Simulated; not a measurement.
The cost of calculations on Si2Se

Si2Se has 3 atoms, and is taken here with a charge of +1 and with spin multiplicity 2. A run at the CCSD(T)/def2-TZVPP level (132 basis functions) took 8.5 s, on 4 threads of an Arm Neoverse V2, building on an earlier run.

Neighbour distances: Si–Se 2.30 Å, Si–Si 2.42 Å. Single points, run with an electronic-structure code. Settings: unrestricted. Each run used 4 threads of an Arm Neoverse V2.

Method     Basis                       Energy (hartree)  Correlation energy (hartree)  Wall time  Notes
PBE-D4     def2-TZVP (122 functions)   −2979.61154       –                             1.1 s      no search from other starts; started from an earlier run
r²SCAN-D4  def2-TZVP (122 functions)   −2980.18306       –                             3.3 s      no search from other starts; started from an earlier run
PBE0-D4    def2-TZVP (122 functions)   −2979.72839       –                             1.9 s
CCSD(T)    def2-TZVPP (132 functions)  −2977.91915       −0.47261                      8.5 s      19 frozen orbitals; no search from other starts; started from an earlier run

No ratio to PBE-D4/def2-TZVP is drawn for r²SCAN-D4/def2-TZVP, PBE0-D4/def2-TZVP or CCSD(T)/def2-TZVPP, because of different settings or a start from an earlier run.

The CCSD(T)/def2-TZVPP run was launched with:
    dft run in.yaml --threads 4 --pin off --events-out ev --progress --plain --max-ram 3916MiB

Times are wall-clock times, each measured once on a host shared with other jobs, which makes it rough. The program was a development build of December 2026, and later builds may differ in speed. Unless noted, its times include a search for a lower state from other starts. The results hold for the settings shown, and need not be converged.
